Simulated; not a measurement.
# C4H3N3O at 2 levels of theory: results, times and hardware

C4H3N3O (SMILES Cc1noc(C#N)n1) has 11 atoms, and is taken here as neutral and with spin multiplicity 1. A run at the r²SCAN-D4/def2-SVP level (127 basis functions) finished in 1.3 s, on 2 threads of an Intel Xeon Platinum 8559C (Emerald Rapids). Every run below took under ten seconds.

Neighbour distances include: N–O 1.35 Å, C–O 1.34 Å, C–N 1.14 to 1.36 Å, C–C 1.41 to 1.48 Å. Single points, run with an electronic-structure code. Hardware for each run: 2 threads of an Intel Xeon Platinum 8559C (Emerald Rapids).
- r²SCAN-D4 (def2-SVP, 127 functions; no search from other starts): 1.3 s; energy −393.13064 hartree
- HF (STO-3G, 43 functions): 0.20 s; energy −386.37743 hartree

No ratio is drawn from the two times, since the runs differ in settings.

The r²SCAN-D4/def2-SVP run was launched with `dft run input.yaml --threads 2 --pin off --max-ram 4350MiB --events-out events.jsonl --progress --plain --runs-dir runs`.

Each time is the wall time of a single run on a shared host, where other jobs can slow it. The times of the program are those of a development build of December 2026. Unless noted, its times include a search for a lower state from other starts. The results hold for the settings shown, and need not be converged.
